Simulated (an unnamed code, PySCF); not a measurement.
Timings for SnI4: CCSD(T) and more

SnI4 (SMILES [I][Sn]([I])([I])[I]) has 5 atoms, and is taken here as neutral and with spin multiplicity 1. A run at the CCSD(T)/def2-TZVPP level (250 basis functions) took 16 s in the unnamed code, on one NVIDIA H100 GPU and 2 threads of an AMD EPYC 7R13 (Zen 3).

Neighbour distances: Sn–I 2.66 Å. Single points, computed with the unnamed code.

Method     Basis                         Energy (hartree)  Correlation energy (hartree)  HOMO–LUMO gap (eV)  Wall time  Hardware                                            Notes
LDA        def2-TZVPP (250 functions)    −1403.34974       –                             2.33                4.3 s      2 threads, AMD EPYC 7R13 (Zen 3)                    core potential
BLYP-D4    def2-TZVPP (250 functions)    −1405.07873       –                             2.35                6.5 s      2 threads, AMD EPYC 7R13 (Zen 3)                    core potential
B97M-V     def2-TZVPP (250 functions)    −1405.26608       –                             3.03                25 s       2 threads, AMD EPYC 7R13 (Zen 3)                    core potential
r²SCAN-D4  def2-TZVPP (250 functions)    −1405.88471       –                             2.82                14 s       2 threads, AMD EPYC 7R13 (Zen 3)                    core potential; also forces
HSE06-D4   def2-TZVPP (250 functions)    −1405.40031       –                             3.52                19 s       2 threads, AMD EPYC 7R13 (Zen 3)                    core potential
PBE0-D4    def2-TZVPP (250 functions)    −1405.40741       –                             4.26                15 s       2 threads, AMD EPYC 7R13 (Zen 3)                    core potential
ωB97X-V    def2-TZVPP (250 functions)    −1405.26284       –                             8.33                33 s       2 threads, AMD EPYC 7R13 (Zen 3)                    core potential
B2PLYP     def2-TZVPP (250 functions)    −1404.45550       –                             –                   28 s       2 threads, AMD EPYC 7R13 (Zen 3)                    20 frozen orbitals; core potential
MP2        x2c-TZVPPall (300 functions)  −34627.91786      −2.35340                      –                   17 s       1 × NVIDIA H100 + 2 threads, AMD EPYC 7R13 (Zen 3)  90 frozen orbitals; scalar-relativistic; also forces
RPA@PBE    def2-TZVPP (250 functions)    −1402.97764       −2.84217                      –                   19 s       2 threads, AMD EPYC 7R13 (Zen 3)                    20 frozen orbitals; core potential
CCSD(T)    def2-TZVPP (250 functions)    −1402.40617       −2.20691                      –                   16 s       1 × NVIDIA H100 + 2 threads, AMD EPYC 7R13 (Zen 3)  20 frozen orbitals; core potential

No ratio to LDA/def2-TZVPP is drawn for the higher levels, because of different hardware or settings or possibly different loads on the hosts.

Neighbour distances: Sn–I 2.66 Å. Single points, computed with PySCF 2.14.0. Settings: density fitting; core potential. Each one ran with 2 threads of an Intel Xeon Platinum 8375C (Ice Lake).

Method     Basis                       Energy (hartree)  Correlation energy (hartree)  HOMO–LUMO gap (eV)  Notes
PBE-D4     def2-TZVPP (250 functions)  −1405.29582       –                             2.45
r²SCAN-D4  def2-TZVPP (250 functions)  −1405.88465       –                             2.82
B3LYP-D4   def2-TZVPP (250 functions)  −1405.79986       –                             3.77
B2PLYP     def2-TZVPP (250 functions)  −1404.45546       –                             –                   20 frozen orbitals
MP2        def2-TZVPP (250 functions)  −1402.48871       −2.28956                      –                   20 frozen orbitals
CCSD(T)    def2-SVP (130 functions)    −1400.76280       −0.61293                      –                   20 frozen orbitals

The CCSD(T)/def2-TZVPP run was launched with:
    dft run in.yaml --threads 2 --pin off --events-out ev --progress --plain --max-ram 22528MiB --backend cuda --devices 0, --max-vram 18GiB

Each time is the wall time of a single run on a host shared with other jobs, which makes it rough. Other jobs may have used the GPU too. The times of the unnamed code are those of a development build of December 2026. Unless noted, its times include a search for a lower state from other starts. The results hold for the settings shown, and need not be converged.
